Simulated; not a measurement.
# How long does HSE06 take for BaSr3Sn4O12?

The system is a periodic cell of composition BaSr3Sn4O12. A run at the HSE06+SOC level (40 atoms, 1×1×1 k mesh) took 9.2 min, on 7 threads of an Arm Neoverse V2. Every run below took under ten minutes.

Cell: 40 atoms, edges of 8.133 Å, angles of 90°, 13.45 Å³ per atom. Single point with forces, populations and analysis of states, run with an electronic-structure code. Settings: plane waves to 420 eV with PAW; a 1×1×1 k mesh; noncollinear spin. HSE06+SOC took 9.2 min on 7 threads of an Arm Neoverse V2. Result: gap 3.35 eV, largest force 0.149 eV/Å.

Starting cell: 40 atoms, edges of 8.149 Å, angles of 90°, 13.53 Å³ per atom. Relaxation of the atoms and part of the cell, run with an electronic-structure code. Further output: populations. Settings: plane waves to 420 eV with PAW; a 1×1×1 shifted k mesh; no spin polarisation; symmetry off. PBEsol took 72 s on 7 threads of an Arm Neoverse V2. Result: relaxed volume 13.45 Å³/atom, gap 2.93 eV.

The HSE06+SOC run was launched with `dft run in.yaml --threads 7 --pin off --max-ram 13300MiB --runs-dir r --events-out ev --progress --plain`.

Each time is the wall time of a single run on a host shared with other jobs, which makes it rough. The times of the program are those of a development build of December 2026. With spin, its times can include a search for a lower state. Gaps are read on the k mesh, which can miss the band edges. The 1×1×1 mesh is coarse, and a denser one would cost more. The results hold for the settings shown, and need not be converged.
